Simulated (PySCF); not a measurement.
# What WP04 and B3LYP cost for C5H6F3NO

C5H6F3NO (SMILES C=C(OC(F)(F)F)C1CN1) has 16 atoms, and is taken here as neutral and with spin multiplicity 1. A run at the B3LYP/def2-SVP level (170 basis functions) finished in 8.4 s in PySCF, on 1 thread of an Intel Xeon 6975P-C (Granite Rapids).

Neighbour distances include: C–F 1.33 to 1.34 Å, C–O 1.32 to 1.41 Å, C–N 1.44 Å, C–C 1.32 to 1.49 Å. NMR calculation, run with PySCF 2.14.0 (with in-house routines). Settings: pcSseg-1 (200 functions); density fitting; continuum solvent, tetrahydrofuran. WP04 took 23 s on 1 thread of an Intel Xeon 6975P-C (Granite Rapids). Result: mean C shielding 82.2 ppm, mean H shielding 29.22 ppm, HOMO–LUMO gap 5.74 eV.

The geometry is the same as above. Single point, computed with PySCF 2.14.0 (with in-house routines). Settings: def2-SVP (170 functions); density fitting; continuum solvent, tetrahydrofuran. B3LYP took 8.4 s on 1 thread of an Intel Xeon 6975P-C (Granite Rapids). Result: energy −623.11856 hartree, HOMO–LUMO gap 6.34 eV, dipole 2.70 D.

Each time is the wall time of a single run on a shared host, where other jobs can slow it. Results belong to these settings; their convergence is not shown here.
